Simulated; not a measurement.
# C3H6N2O: results and run times by method

C3H6N2O (SMILES NC=NCC=O) has 12 atoms, and is taken here as neutral and with spin multiplicity 1. A run at the CCSD(T)/def2-TZVPP level (270 basis functions) needed 4.1 min, on 4 threads of an Arm Neoverse V1. Every run below took under five minutes.

Neighbour distances include: C–O 1.21 Å, C–N 1.28 to 1.45 Å, C–C 1.51 Å, N–H 1.00 to 1.01 Å. Single points, computed with an electronic-structure code. Hardware for each run: 4 threads of an Arm Neoverse V1.

| Method | Basis | Energy (hartree) | Correlation energy (hartree) | HOMO–LUMO gap (eV) | Dipole (D) | Wall time | Notes |
| --- | --- | --- | --- | --- | --- | --- | --- |
| PBE-D4 | def2-TZVPP (270 functions) | −302.40732 | – | 3.32 | 1.52 | 2.8 s | also forces |
| r²SCAN-D4 | def2-TZVPP (270 functions) | −302.59020 | – | 3.81 | 1.52 | 5.5 s | also forces |
| B3LYP-D4 | def2-TZVPP (270 functions) | −302.77426 | – | 5.35 | 1.42 | 5.5 s | also forces |
| PBE0-D4 | def2-TZVPP (270 functions) | −302.41425 | – | 5.83 | – | 3.1 s |  |
| ωB97X-V | def2-TZVPP (270 functions) | −302.65936 | – | 10.57 | – | 8.5 s |  |
| B2PLYP | def2-TZVPP (270 functions) | −302.51771 | – | – | – | 7.0 s | 6 frozen orbitals |
| MP2 | def2-QZVPP (522 functions) | −302.17221 | −1.20478 | – | – | 28 s | 6 frozen orbitals |
| CCSD(T) | def2-TZVPP (270 functions) | −302.15775 | −1.20413 | – | – | 4.1 min | 6 frozen orbitals |

On like hardware and at like settings, r²SCAN-D4/def2-TZVPP took about 2.0 times as long as PBE-D4/def2-TZVPP, and B3LYP-D4/def2-TZVPP about 2.0 times. No ratio to PBE-D4/def2-TZVPP is drawn for the other higher levels, since the runs differ in settings.

The CCSD(T)/def2-TZVPP run was launched with `dft run in.yaml --threads 4 --pin off --events-out ev --progress --plain --max-ram 10444MiB`.

Each time is the wall time of a single run on a shared host, where other jobs can slow it. The program was a development build of December 2026, and later builds may differ in speed. Unless noted, its times include a search for a lower state from other starts. Results belong to these settings; their convergence is not shown here.
